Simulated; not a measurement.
TaNH3ClF4 at 2 levels of theory: results, times and hardware

TaNH3ClF4 has 10 atoms, and is taken here as neutral and with spin multiplicity 1. A geometry optimisation at the B3LYP-D4/def2-SVP level (135 basis functions) took 18 s, on 4 threads of an Intel Xeon 6975P-C (Granite Rapids). Every run below took under a minute.

Neighbour distances at the start: Ta–F 1.86 to 1.89 Å, Ta–N 2.10 Å, Cl–H 1.34 Å, N–H 1.02 Å. No bond of normal length joins TaNH2F4 and HCl, which come within 2.25 Å. Geometry optimisation, computed with an electronic-structure code. Settings: def2-SVP (135 functions); core potential. B3LYP-D4 took 18 s on 4 threads of an Intel Xeon 6975P-C (Granite Rapids). Result: energy −973.01950 hartree, dipole 3.00 D.

Neighbour distances at the start: Ta–F 1.88 to 1.92 Å, Ta–N 1.96 Å, Cl–H 1.34 Å, N–H 1.02 to 1.03 Å. No bond of normal length joins TaNH2F4 and HCl, which come within 2.12 Å. Geometry optimisation, computed with an electronic-structure code. Settings: def2-SVP (135 functions); core potential. PBE-D4 took 19 s on 4 threads of an Arm Neoverse V2. Result: energy −972.39368 hartree, dipole 1.74 D.

The B3LYP-D4 run was launched with:
    dft run input.yaml --threads 4 --pin off --max-ram 5120MiB --backend cpu --events-out ev --progress --plain --runs-dir out

Times are wall-clock times, each measured once on a shared host, where other jobs can slow it. The program was a development build of December 2026, and later builds may differ in speed. Unless noted, its times include a search for a lower state from other starts. The results hold for the settings shown, and need not be converged.
